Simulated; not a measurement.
# What r²SCAN and PBE0 cost for CH2AlBrTe

CH2AlBrTe (SMILES [Br][Al]1[CH2][Te]1) has 6 atoms, and is taken here as neutral and with spin multiplicity 3, which need not be its ground state. A run at the PBE0/def2-TZVPD level (214 basis functions) needed 1.9 min, on 1 thread of an Arm Neoverse V1. Every run below took under five minutes.

Neighbour distances include: Al–Te 2.75 Å, C–Te 2.15 Å, Al–Br 2.30 Å, Al–C 2.05 Å. Single points, run with an electronic-structure code. Settings: unrestricted. Each run used 1 thread of an Arm Neoverse V1.

| Method | Basis | Energy (hartree) | Wall time | Notes |
| --- | --- | --- | --- | --- |
| r²SCAN-D4 | def2-SVP (100 functions) | −3123.55750 | 13 s | no search from other starts; core potential |
| HF | STO-3G (61 functions) | −9369.40098 | 8.1 s |  |

No cost ratio is given, since the runs differ in settings.

Another geometry was used too. Neighbour distances include: Al–Te 2.47 Å, C–Te 2.41 Å, Al–Br 2.26 Å, Al–C 1.93 Å. Single point, computed with an electronic-structure code. Settings: def2-TZVPD (214 functions); unrestricted; core potential. PBE0 took 1.9 min on 1 thread of an Arm Neoverse V1. Result: energy −3123.46893 hartree.

The PBE0/def2-TZVPD run was launched with `dft run input.yaml --threads 1 --pin off --max-ram 2610MiB --events-out events.jsonl --progress --plain --runs-dir runs`.

Times are wall-clock times, each measured once on a shared host, where other jobs can slow it. The program was a development build of December 2026, and later builds may differ in speed. Unless noted, its times include a search for a lower state from other starts. Results belong to these settings; their convergence is not shown here.
